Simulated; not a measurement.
# ZnBSiNH5: results and run times by method

ZnBSiNH5 (SMILES B[NH+]=[SiH][ZnH]) has 9 atoms, and is taken here with a charge of +1 and with spin multiplicity 1. A run at the r²SCAN-D4/def2-SVP level (102 basis functions) finished in 2.0 s, on 2 threads of an Arm Neoverse V2. Every run below took under ten seconds.

Neighbour distances include: Zn–Si 2.49 Å, Si–N 1.71 Å, B–N 1.44 Å, Zn–H 1.50 Å. Single points, run with an electronic-structure code. Each one ran with 2 threads of an Arm Neoverse V2.

| Method | Basis | Energy (hartree) | HOMO–LUMO gap (eV) | Wall time | Notes |
| --- | --- | --- | --- | --- | --- |
| r²SCAN-D4 | def2-SVP (102 functions) | −2150.73386 | 3.21 | 2.0 s | no search from other starts |
| HF | STO-3G (42 functions) | −2123.69462 | – | 0.56 s |  |

No ratio is drawn from the two times, since the runs differ in settings.

The r²SCAN-D4/def2-SVP run was launched with `dft run input.yaml --threads 2 --pin off --max-ram 4350MiB --events-out events.jsonl --progress --plain --runs-dir runs`.

Each time is the wall time of a single run on a host shared with other jobs, which makes it rough. The times of the program are those of a development build of December 2026. Unless noted, its times include a search for a lower state from other starts. Results belong to these settings; their convergence is not shown here.
